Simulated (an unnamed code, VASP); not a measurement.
# What r²SCAN cost for Be2H3O

The system is a crystal of composition Be2H3O. A run at the r²SCAN level (6 atoms, 8×12×8 k mesh) took 15 s in the unnamed code, on 1 thread of an AMD EPYC 9R45 (Zen 5).

Starting cell: 6 atoms, space group Pm, edges of 4.019, 2.648 and 4.419 Å, angles of 90°, 95.4° and 90°, 7.81 Å³ per atom. Relaxation of cell and atoms, run with VASP 6.6.1. Settings: plane waves to 600 eV with PAW (Be, H, O); a 4×6×4 k mesh; no spin polarisation; PBE. Result: relaxed volume 8.90 Å³/atom, no gap.

Another cell: 6 atoms, space group Pm, edges of 4.431, 2.667 and 4.838 Å, angles of 90°, 97.6° and 90°, 9.44 Å³ per atom. Single point with forces and stress, run with the unnamed code. Settings: plane waves to 500 eV with PAW; an 8×12×8 k mesh; no spin polarisation. r²SCAN took 15 s on 1 thread of an AMD EPYC 9R45 (Zen 5). Result: no gap, pressure −1.5 GPa, largest force 0.171 eV/Å.

The r²SCAN run was launched with `dft run input.yaml --threads 1 --pin off --max-ram 2560MiB --backend cpu --events-out ev --progress --plain --runs-dir out`.

Each time is the wall time of a single run on a host shared with other jobs, which makes it rough. The unnamed code was a development build of December 2026, and later builds may differ in speed. The results hold for the settings shown, and need not be converged.
